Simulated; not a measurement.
# Timings for CH5GeNO: r²SCAN and PBE0

CH5GeNO (SMILES C[O][Ge][NH2]) has 9 atoms, and is taken here as neutral and with spin multiplicity 3, which need not be its ground state. A run at the PBE0/def2-TZVPD level (213 basis functions) took 12 s, on 2 threads of an Arm Neoverse V2.

Neighbour distances include: Ge–O 1.80 Å, Ge–N 1.81 Å, C–O 1.39 Å, N–H 1.01 to 1.02 Å. Single point, run with an electronic-structure code. Settings: def2-TZVPD (213 functions); unrestricted. PBE0 took 12 s on 2 threads of an Arm Neoverse V2. Result: energy −2247.61561 hartree.

Another geometry was used too. Neighbour distances include: Ge–O 1.81 Å, Ge–N 1.80 Å, C–O 1.40 Å, N–H 1.01 Å. Single point, computed with an electronic-structure code. Settings: def2-SVP (99 functions); unrestricted; no search from other starts. r²SCAN-D4 took 3.9 s on 2 threads of an Arm Neoverse V2. Result: energy −2247.50126 hartree.

The PBE0/def2-TZVPD run was launched with `dft run input.yaml --threads 2 --pin off --max-ram 5220MiB --events-out events.jsonl --progress --plain --runs-dir runs`.

Times are wall-clock times, each measured once on a shared host, where other jobs can slow it. The times of the program are those of a development build of December 2026. Unless noted, its times include a search for a lower state from other starts. The results hold for the settings shown, and need not be converged.
